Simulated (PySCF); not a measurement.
# C4H8FGaS: results and run times by method

C4H8FGaS (SMILES C#[C][GaH2-][S+](C)CF) has 15 atoms, and is taken here as neutral and with spin multiplicity 1. An NMR calculation at the PBE0/pcSseg-1 level (190 basis functions) needed 28 s in PySCF, on 1 thread of an Arm Neoverse V2. Every run below took under a minute.

Neighbour distances include: Ga–S 2.59 Å, Ga–C 1.96 Å, C–S 1.81 Å, C–F 1.37 Å. NMR calculations, computed with PySCF 2.14.0 (with in-house routines). Settings: density fitting. Each run used 1 thread of an Arm Neoverse V2.

| Method | Basis | Mean C shielding (ppm) | Mean H shielding (ppm) | HOMO–LUMO gap (eV) | Wall time | Notes |
| --- | --- | --- | --- | --- | --- | --- |
| BP86 | def2-SVPD (232 functions) | 117.3 | 27.78 | 4.78 | 45 s |  |
| PBE0 | pcSseg-1 (190 functions) | 106.4 | 27.90 | 6.95 | 28 s | also field gradients |

No cost ratio is given, since the runs differ in settings.

Each time is the wall time of a single run on a host shared with other jobs, which makes it rough. The results hold for the settings shown, and need not be converged.
